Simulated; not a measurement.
# C3H5ClNa at 2 levels of theory: results, times and hardware

C3H5ClNa (SMILES C[CH][CH+][Na-][Cl]) has 10 atoms, and is taken here as neutral and with spin multiplicity 2. A run at the r²SCAN-D4/def2-SVP level (100 basis functions) needed 7.2 s, on 2 threads of an Intel Xeon at 2.5 GHz (Skylake/Cascade Lake).

Neighbour distances: Na–Cl 2.28 Å, Na–C 2.46 Å, C–C 1.30 to 1.49 Å, C–H 1.07 to 1.10 Å. Single points, computed with an electronic-structure code. Settings: unrestricted. Each run used 2 threads of an Intel Xeon at 2.5 GHz (Skylake/Cascade Lake).
- r²SCAN-D4 (def2-SVP, 100 functions; no search from other starts): 7.2 s; energy −739.36838 hartree
- HF (STO-3G, 38 functions): 1.1 s; energy −729.55240 hartree

No cost ratio is given, since the runs differ in settings. ⟨S²⟩ of the unrestricted determinant reaches 1.08, against 0.75 for a pure spin state.

The r²SCAN-D4/def2-SVP run was launched with `dft run input.yaml --threads 2 --pin off --max-ram 4350MiB --events-out events.jsonl --progress --plain --runs-dir runs`.

Times are wall-clock times, each measured once on a shared host, where other jobs can slow it. The program was a development build of December 2026, and later builds may differ in speed. Unless noted, its times include a search for a lower state from other starts. The results hold for the settings shown, and need not be converged.
